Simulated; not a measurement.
# What HF and r²SCAN cost for AlBN2

AlBN2 has 4 atoms, and is taken here as neutral and with spin multiplicity 1. A run at the r²SCAN-D4/def2-SVP level (60 basis functions) took 3.3 s, on 1 thread of an Intel Xeon at 2.5 GHz (Skylake/Cascade Lake). Every run below took under ten seconds.

Neighbour distances: Al–N 1.83 Å, Al–B 2.56 Å, B–N 1.35 Å. Single points, computed with an electronic-structure code. Each one ran with 1 thread of an Intel Xeon at 2.5 GHz (Skylake/Cascade Lake).

| Method | Basis | Energy (hartree) | Wall time | Notes |
| --- | --- | --- | --- | --- |
| r²SCAN-D4 | def2-SVP (60 functions) | −376.34255 | 3.3 s | no search from other starts |
| HF | STO-3G (24 functions) | −370.66582 | 0.65 s |  |

No ratio is drawn from the two times, since the runs differ in settings. A busy host probably lengthened the run of r²SCAN-D4/def2-SVP.

The r²SCAN-D4/def2-SVP run was launched with `dft run input.yaml --threads 1 --pin off --max-ram 2610MiB --events-out events.jsonl --progress --plain --runs-dir runs`.

Times are wall-clock times, each measured once on a shared host, where other jobs can slow it. The program was a development build of December 2026, and later builds may differ in speed. Unless noted, its times include a search for a lower state from other starts. Results belong to these settings; their convergence is not shown here.
